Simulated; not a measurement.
Tl2H2: results and run times by method

Tl2H2 has 4 atoms, and is taken here with a charge of −1 and with spin multiplicity 2. A run at the CCSD(T)/def2-TZVPPD level (146 basis functions) finished in 29 s, on 4 threads of an AMD EPYC 9R45 (Zen 5), building on an earlier run.

Neighbour distances: Tl–Tl 2.90 Å, Tl–H 1.88 to 2.14 Å. Single points, computed with an electronic-structure code. Settings: unrestricted; no search from other starts; core potential; started from an earlier run. Hardware for each run: 4 threads of an AMD EPYC 9R45 (Zen 5).

Method        Basis                        Energy (hartree)  Correlation energy (hartree)  Wall time  Notes
PBE-D4        def2-TZVPD (130 functions)   −346.32365        –                             0.80 s     also forces
r²SCAN-D4     def2-TZVPD (130 functions)   −346.41145        –                             1.4 s
HF            def2-TZVPD (130 functions)   −344.16697        –                             0.80 s
CAM-B3LYP-D4  def2-TZVPD (130 functions)   −346.17385        –                             1.3 s
PBE0-D4       def2-TZVPD (130 functions)   −346.24595        –                             1.0 s
CCSD(T)       def2-TZVPPD (146 functions)  −344.93062        −0.76327                      29 s       8 frozen orbitals

No ratio to PBE-D4/def2-TZVPD is drawn for the higher levels, since the runs differ in settings. The highest filled level lies above zero in at least one run, where the extra charge is then held only by the finite basis.

The CCSD(T)/def2-TZVPPD run was launched with:
    dft run in.yaml --threads 4 --pin off --events-out ev --progress --plain --max-ram 3916MiB

Times are wall-clock times, each measured once on a shared host, where other jobs can slow it. The program was a development build of December 2026, and later builds may differ in speed. Results belong to these settings; their convergence is not shown here.
